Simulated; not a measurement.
# The cost of calculations on C2H6BBr

C2H6BBr has 10 atoms, and is taken here with a charge of −1 and with spin multiplicity 2. A run at the PBE0-D4/def2-TZVPD level (222 basis functions) took 42 s, on 4 threads of an Arm Neoverse V2, building on an earlier run. Every run below took under a minute.

Neighbour distances: B–Br 1.93 Å, B–C 1.56 Å, C–H 1.10 to 1.11 Å. Single points, computed with an electronic-structure code. Settings: def2-TZVPD (222 functions); unrestricted; no search from other starts; started from an earlier run. Hardware for each run: 4 threads of an Arm Neoverse V2.
- PBE-D4: 15 s; energy −2678.36020 hartree
- r²SCAN-D4: 28 s; energy −2678.81387 hartree
- PBE0-D4: 42 s; energy −2678.46748 hartree

No ratio to PBE-D4 is drawn for r²SCAN-D4 or PBE0-D4, because of a start from an earlier run. The highest filled level lies above zero in at least one run, where the extra charge is then held only by the finite basis.

The PBE0-D4 run was launched with `dft run in.yaml --threads 4 --pin off --events-out ev --progress --plain --max-ram 3916MiB`.

Each time is the wall time of a single run on a shared host, where other jobs can slow it. The program was a development build of December 2026, and later builds may differ in speed. Results belong to these settings; their convergence is not shown here.
